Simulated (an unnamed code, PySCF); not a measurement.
# How long does PBE0 take for C5H9F3?

C5H9F3 (SMILES FCCCCC(F)F) has 17 atoms, and is taken here as neutral and with spin multiplicity 1. A TDDFT calculation at the PBE0/def2-SVPD level (241 basis functions) took 32 s in PySCF, on 1 thread of an Intel Xeon 6975P-C (Granite Rapids).

Neighbour distances: C–F 1.36 to 1.38 Å, C–C 1.52 to 1.53 Å, C–H 1.09 to 1.10 Å. Single points, run with the unnamed code. Each one ran with 4 threads of an Arm Neoverse V1.
- r²SCAN-D4 (def2-SVP, 157 functions; no search from other starts): energy −494.85817 hartree
- HF (STO-3G, 49 functions): energy −486.39584 hartree

Another geometry was used too. Neighbour distances: C–F 1.36 to 1.37 Å, C–C 1.52 to 1.53 Å, C–H 1.09 to 1.10 Å. TDDFT calculation with polarisability, run with PySCF 2.14.0 (with in-house routines). Settings: def2-SVPD (241 functions); density fitting. PBE0 (6 singlets and 2 triplets) took 32 s on 1 thread of an Intel Xeon 6975P-C (Granite Rapids). Result: lowest singlet excitation 8.78 eV, HOMO–LUMO gap 9.91 eV.

The r²SCAN-D4/def2-SVP run was launched with `dft run input.yaml --threads 4 --pin off --max-ram 7830MiB --events-out events.jsonl --progress --plain --runs-dir runs`.

Each time is the wall time of a single run on a shared host, where other jobs can slow it. The unnamed code was a development build of December 2026. Results belong to these settings; their convergence is not shown here.
